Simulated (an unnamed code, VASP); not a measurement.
# The cost of calculations on Ba2MgS3

The system is a crystal of composition Ba2MgS3. A relaxation of cell and atoms at the r²SCAN+rVV10 level (6 atoms, 4×4×4 k mesh) took 34 min in VASP, with 1 MPI rank on an Intel Xeon (Emerald Rapids).

Starting cell: 6 atoms, space group R-3m, edges of 5.477 Å, angles of 81.4°, 26.55 Å³ per atom. Relaxation of cell and atoms, run with VASP 6.6.1. Settings: plane waves to 660 eV with PAW (Ba_sv, Mg, S); a 4×4×4 k mesh; no spin polarisation. r²SCAN+rVV10 took 34 min with 1 MPI rank on an Intel Xeon (Emerald Rapids). Result: relaxed volume 27.47 Å³/atom, gap 1.77 eV.

The time of r²SCAN+rVV10 includes a first relaxation with PBE, which took 4.6 min.

Starting cell: 6 atoms, space group R-3m, edges of 6.312 Å, angles of 60.8°, 30.19 Å³ per atom. Relaxation of cell and atoms, run with the unnamed code. Settings: plane waves to 420 eV with PAW; a 4×4×4 k mesh; no spin polarisation; PBEsol. Result: relaxed volume 26.55 Å³/atom, gap 1.29 eV.

Each step of the r²SCAN+rVV10 run was launched with `mpirun -np 1 vasp_std > vasp.out`.

Times are wall-clock times, each measured once on a host shared with other jobs, which makes it rough. Gaps are read on the k mesh, which can miss the band edges. The results hold for the settings shown, and need not be converged.
